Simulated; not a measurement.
C3H6FNO: results and run times by method

C3H6FNO (SMILES CC(O)(F)C=N) has 12 atoms, and is taken here as neutral and with spin multiplicity 1. A run at the CCSD(T)/def2-TZVPP level (270 basis functions) finished in 3.9 min, on 4 threads of an Arm Neoverse V2. Every run below took under five minutes.

Neighbour distances include: C–F 1.39 Å, C–O 1.38 Å, C–N 1.26 Å, C–C 1.51 to 1.52 Å. Single points, computed with an electronic-structure code. Each run used 4 threads of an Arm Neoverse V2.

Method     Basis                       Energy (hartree)  Correlation energy (hartree)  HOMO–LUMO gap (eV)  Dipole (D)  Wall time  Notes
PBE-D4     def2-TZVPP (270 functions)  −347.49659        –                             4.47                1.30        2.2 s      also forces
r²SCAN-D4  def2-TZVPP (270 functions)  −347.70576        –                             5.01                1.33        4.0 s      also forces
PBE0-D4    def2-TZVPP (270 functions)  −347.50823        –                             7.16                –           2.5 s
ωB97M-V    def2-TZVPP (270 functions)  −347.76407        –                             11.77               1.29        9.0 s      also forces
ωB97X-V    def2-TZVPP (270 functions)  −347.77351        –                             11.99               –           6.5 s
B2PLYP     def2-TZVPP (270 functions)  −347.63151        –                             –                   –           4.9 s      6 frozen orbitals
MP2        def2-QZVPP (522 functions)  −347.27238        −1.27683                      –                   –           23 s       6 frozen orbitals
CCSD(T)    def2-TZVPP (270 functions)  −347.24532        −1.26514                      –                   –           3.9 min    6 frozen orbitals

With matching settings and hardware, r²SCAN-D4/def2-TZVPP took about 1.8 times as long as PBE-D4/def2-TZVPP, and ωB97M-V/def2-TZVPP about 4.1 times. No ratio to PBE-D4/def2-TZVPP is drawn for the other higher levels, since the runs differ in settings.

The CCSD(T)/def2-TZVPP run was launched with:
    dft run in.yaml --threads 4 --pin off --events-out ev --progress --plain --max-ram 10444MiB

Each time is the wall time of a single run on a shared host, where other jobs can slow it. The program was a development build of December 2026, and later builds may differ in speed. Unless noted, its times include a search for a lower state from other starts. Results belong to these settings; their convergence is not shown here.
